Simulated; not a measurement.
Timings for Mg32CO32: PBEsol and HSE06

The system is a supercell of composition Mg32CO32 with a charge of +1 per cell. A run at the HSE06 level (65 atoms, 1×1×1 shifted k mesh) finished in 34 s, on one NVIDIA GB300 GPU and 8 threads of an Arm Neoverse V2.

Cell: 65 atoms, edges of 8.429 Å, angles of 90°, 9.21 Å³ per atom. Single point with forces, populations and analysis of states, computed with an electronic-structure code. Settings: plane waves to 420 eV with PAW; a 1×1×1 shifted k mesh; spin-polarised; symmetry off. HSE06 took 34 s on one NVIDIA GB300 GPU and 8 threads of an Arm Neoverse V2. Result: gap 2.54 eV, largest force 1.617 eV/Å, net moment 1.00 μB.

The forces show that the atoms are well away from equilibrium.

Starting cell: 65 atoms, edges of 8.429 Å, angles of 90°, 9.21 Å³ per atom. Its atoms' positions may differ from those above. Relaxation of the atoms, run with an electronic-structure code. Further output: populations. Settings: plane waves to 420 eV with PAW; a 1×1×1 shifted k mesh; spin-polarised; symmetry off. PBEsol took 29 s on one NVIDIA GB300 GPU and 8 threads of an Arm Neoverse V2. Result: gap 0.66 eV, net moment 1.00 μB.

The HSE06 run was launched with:
    dft run in.yaml --threads 8 --pin off --max-ram 118750MiB --runs-dir r --events-out ev --progress --plain --backend cuda --devices 0,

Times are wall-clock times, each measured once on a host shared with other jobs, which makes it rough. Other jobs may have used the GPU too. The program was a development build of December 2026, and later builds may differ in speed. With spin, its times can include a search for a lower state. Gaps lie between the cell's highest filled and lowest empty level on the k mesh. The 1×1×1 mesh is coarse, and a denser one would cost more. Results belong to these settings; their convergence is not shown here.
